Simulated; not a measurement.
# Si3H6: results and run times by method

Si3H6 (SMILES [SiH4].[SiH]#[SiH]) has 9 atoms, and is taken here as neutral and with spin multiplicity 1. A run at the r²SCAN-D4/def2-SVP level (84 basis functions) finished in 1.4 s, on 2 threads of an Arm Neoverse V2. Every run below took under ten seconds.

Neighbour distances: Si–Si 2.26 Å, Si–H 1.46 to 1.52 Å. No bond of normal length joins SiH4 and Si2H2, which come within 3.03 Å. Single points, computed with an electronic-structure code. Each run used 2 threads of an Arm Neoverse V2.
- r²SCAN-D4 (def2-SVP, 84 functions; no search from other starts): 1.4 s; energy −871.56772 hartree
- HF (STO-3G, 33 functions): 0.10 s; energy −860.11500 hartree

No cost ratio is given, since the runs differ in settings.

The r²SCAN-D4/def2-SVP run was launched with `dft run input.yaml --threads 2 --pin off --max-ram 4350MiB --events-out events.jsonl --progress --plain --runs-dir runs`.

Each time is the wall time of a single run on a host shared with other jobs, which makes it rough. The times of the program are those of a development build of December 2026. Unless noted, its times include a search for a lower state from other starts. The results hold for the settings shown, and need not be converged.
